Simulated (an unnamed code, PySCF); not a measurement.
# C6H5NS: results and run times by method

C6H5NS (SMILES S=C=Cn1cccc1) has 13 atoms, and is taken here as neutral and with spin multiplicity 1. A run at the CCSD(T)/def2-SVP level (141 basis functions) took 10 s in the unnamed code, on 4 threads of an Intel Xeon 6975P-C (Granite Rapids).

Neighbour distances: C–S 1.56 Å, C–N 1.38 to 1.40 Å, C–C 1.32 to 1.43 Å, C–H 1.09 Å. Single points, run with the unnamed code. Each run used 4 threads of an Intel Xeon 6975P-C (Granite Rapids).
- MP2 (def2-TZVPP, 329 functions; 12 frozen orbitals): 11 s; energy −683.43892 hartree, correlation energy −1.31134 hartree
- CCSD(T) (def2-SVP, 141 functions; 12 frozen orbitals): 10 s; energy −682.84086 hartree, correlation energy −1.16467 hartree

No ratio is drawn from the two times, since the runs differ in settings.

Another geometry was used too. Neighbour distances: C–S 1.56 Å, C–N 1.36 to 1.39 Å, C–C 1.31 to 1.41 Å, C–H 1.07 to 1.08 Å. TDDFT calculation with polarisability and fields on a grid, run with PySCF 2.14.0 (with in-house routines). Settings: def2-SVPD (207 functions); density fitting; PBE0 (6 singlets and 2 triplets). Result: lowest singlet excitation 1.66 eV, HOMO–LUMO gap 3.26 eV.

Neighbour distances: C–S 1.56 Å, C–N 1.36 to 1.39 Å, C–C 1.31 to 1.41 Å, C–H 1.07 to 1.08 Å. Single point, computed with the unnamed code. Settings: def2-SVP (141 functions); no search from other starts. r²SCAN-D4 took 1.1 s on 4 threads of an Intel Xeon 6975P-C (Granite Rapids). Result: energy −683.99653 hartree.

The CCSD(T)/def2-SVP run was launched with `dft run input.yaml --threads 4 --pin off --max-ram 7830MiB --events-out events.jsonl --progress --plain --runs-dir runs`.

Each time is the wall time of a single run on a shared host, where other jobs can slow it. The times of the unnamed code are those of a development build of December 2026. Unless noted, its times include a search for a lower state from other starts. The results hold for the settings shown, and need not be converged.
